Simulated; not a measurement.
# The cost of calculations on C3H11AlSe

C3H11AlSe (SMILES CC[SeH+][AlH2-][CH3]) has 16 atoms, and is taken here as neutral and with spin multiplicity 1. A run at the CCSD(T)/def2-SVP level (147 basis functions) took 61 s, on 2 threads of an Arm Neoverse V2. Every run below took under five minutes.

Neighbour distances include: Al–Se 2.65 Å, C–Se 1.96 Å, Al–C 1.97 Å, C–C 1.51 Å. Single points, computed with an electronic-structure code. Hardware for each run: 2 threads of an Arm Neoverse V2.

| Method | Basis | Energy (hartree) | Correlation energy (hartree) | Wall time | Notes |
| --- | --- | --- | --- | --- | --- |
| MP2 | def2-TZVPP (337 functions) | −2762.73692 | −0.91981 | 19 s | 17 frozen orbitals |
| CCSD(T) | def2-SVP (147 functions) | −2762.15878 | −0.85482 | 61 s | 17 frozen orbitals |

No cost ratio is given, since the runs differ in settings.

Another geometry was used too. Neighbour distances include: Al–Se 2.66 Å, C–Se 1.97 Å, Al–C 1.99 Å, C–C 1.51 Å. Single point, run with an electronic-structure code. Settings: def2-SVP (147 functions); no search from other starts. r²SCAN-D4 took 4.2 s on 2 threads of an Arm Neoverse V2. Result: energy −2764.34647 hartree, HOMO–LUMO gap 5.25 eV.

The CCSD(T)/def2-SVP run was launched with `dft run input.yaml --threads 2 --pin off --max-ram 6090MiB --events-out events.jsonl --progress --plain --runs-dir runs`.

Each time is the wall time of a single run on a shared host, where other jobs can slow it. The program was a development build of December 2026, and later builds may differ in speed. Unless noted, its times include a search for a lower state from other starts. The results hold for the settings shown, and need not be converged.
